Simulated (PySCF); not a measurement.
# The cost of calculations on C6H5F4O3S

C6H5F4O3S (SMILES CC(=CC(F)C(F)=C(F)F)S(=O)(=O)[O-]) has 19 atoms, and is taken here with a charge of −1 and with spin multiplicity 1. An NMR calculation at the PBE0/pcSseg-1 level (270 basis functions) took 72 s in PySCF, on 2 threads of an Intel Xeon Platinum 8259CL (Cascade Lake). Every run below took under five minutes.

Neighbour distances include: S–O 1.48 Å, C–S 1.83 Å, C–F 1.31 to 1.40 Å, C–C 1.33 to 1.49 Å. NMR calculations, run with PySCF 2.14.0 (with in-house routines). Settings: pcSseg-1 (270 functions); density fitting. Each one ran with 2 threads of an Intel Xeon Platinum 8259CL (Cascade Lake).

| Method | Mean C shielding (ppm) | Mean H shielding (ppm) | HOMO–LUMO gap (eV) | Wall time | Notes |
| --- | --- | --- | --- | --- | --- |
| PBE0 | 67.1 | 27.54 | 5.85 | 72 s | also field gradients and fields on a grid |
| WP04 | 52.9 | 27.94 | 4.67 | 56 s |  |

No cost ratio is given, since the runs differ in settings.

Each time is the wall time of a single run on a host shared with other jobs, which makes it rough. Results belong to these settings; their convergence is not shown here.
